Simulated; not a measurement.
CH5AlNSi at 6 levels of theory: results, times and hardware

CH5AlNSi (SMILES [AlH2][C+]=N[SiH3]) has 9 atoms, and is taken here with a charge of +1 and with spin multiplicity 1. A run at the CCSD(T)/def2-TZVPP level (216 basis functions) took 51 s, on 2 threads of an Intel Xeon Platinum 8259CL (Cascade Lake). Every run below took under a minute.

Neighbour distances include: Si–N 1.82 Å, Al–C 2.06 Å, C–N 1.15 Å, Si–H 1.47 Å. Single points, computed with an electronic-structure code. Settings: def2-TZVPP (216 functions). Each one ran with 2 threads of an Intel Xeon Platinum 8259CL (Cascade Lake).

Method     Energy (hartree)  Correlation energy (hartree)  HOMO–LUMO gap (eV)  Wall time  Notes
PBE-D4     −627.15930        –                             –                   2.4 s
r²SCAN-D4  −627.45687        –                             –                   5.5 s
B3LYP-D4   −627.63201        –                             –                   3.8 s
PBE0-D4    −627.21618        –                             6.34                4.1 s
ωB97M-V    −627.49359        –                             –                   9.5 s
CCSD(T)    −626.49987        −0.58362                      –                   51 s       12 frozen orbitals

On like hardware and at like settings, r²SCAN-D4 took about 2.3 times as long as PBE-D4, ωB97M-V about 3.9 times and CCSD(T) about 21 times.

The CCSD(T) run was launched with:
    dft run in.yaml --threads 2 --pin off --events-out ev --progress --plain --max-ram 4352MiB

Each time is the wall time of a single run on a shared host, where other jobs can slow it. The times of the program are those of a development build of December 2026. Unless noted, its times include a search for a lower state from other starts. Results belong to these settings; their convergence is not shown here.
